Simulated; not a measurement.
# CHOSe: results and run times by method

CHOSe has 4 atoms, and is taken here as neutral and with spin multiplicity 2. A run at the CCSD(T)/def2-TZVPP level (124 basis functions) finished in 40 s, on 2 threads of an Intel Xeon Platinum 8488C (Sapphire Rapids).

Neighbour distances: Se–O 1.63 Å, C–Se 1.78 Å, Se–H 1.50 Å. Single points, run with an electronic-structure code. Settings: def2-TZVPP (124 functions); unrestricted. Each run used 2 threads of an Intel Xeon Platinum 8488C (Sapphire Rapids).
- PBE-D4: 2.0 s; energy −2514.80092 hartree
- r²SCAN-D4: 3.9 s; energy −2515.20710 hartree
- B3LYP-D4: 2.6 s; energy −2515.30591 hartree
- PBE0-D4: 2.5 s; energy −2514.85600 hartree
- ωB97M-V: 7.5 s; energy −2515.08561 hartree
- CCSD(T) (11 frozen orbitals): 40 s; energy −2513.62156 hartree, correlation energy −0.69213 hartree

No ratio to PBE-D4 is drawn for the higher levels, because of different settings or searches for a lower state. ⟨S²⟩ of the unrestricted determinant reaches 1.11, against 0.75 for a pure spin state.

The CCSD(T) run was launched with `dft run in.yaml --threads 2 --pin off --events-out ev --progress --plain --max-ram 4352MiB`.

Each time is the wall time of a single run on a shared host, where other jobs can slow it. The times of the program are those of a development build of December 2026. Unless noted, its times include a search for a lower state from other starts. The results hold for the settings shown, and need not be converged.
